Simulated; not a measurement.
# The cost of calculations on Zr2OF2

The system is a crystal of composition Zr2OF2. A run at the r²SCAN level (5 atoms, 10×10×8 k mesh) finished in 86 s, on 1 thread of an Intel Xeon Platinum 8259CL (Cascade Lake). Every run below took under five minutes.

Cell: 5 atoms, space group Pm, edges of 3.951, 3.328 and 5.592 Å, angles of 90°, 102.1° and 90°, 14.38 Å³ per atom. Single points with forces and stress, computed with an electronic-structure code. Settings: a 10×10×8 k mesh; no spin polarisation. Each one ran with 1 thread of an Intel Xeon Platinum 8259CL (Cascade Lake).
- PBE (plane waves to 420 eV with PAW; also bands on a path, DOS, Bader charges, populations and fields on a grid): 3.3 min; no gap, pressure 0.0 GPa, largest force 0.009 eV/Å
- r²SCAN (plane waves to 500 eV with PAW): 86 s; no gap, pressure −2.8 GPa, largest force 0.132 eV/Å

No cost ratio is given, since the runs differ in settings.

The r²SCAN run was launched with `dft run input.yaml --threads 1 --pin off --max-ram 2560MiB --backend cpu --events-out ev --progress --plain --runs-dir out`.

Each time is the wall time of a single run on a shared host, where other jobs can slow it. The times of the program are those of a development build of December 2026. The results hold for the settings shown, and need not be converged.
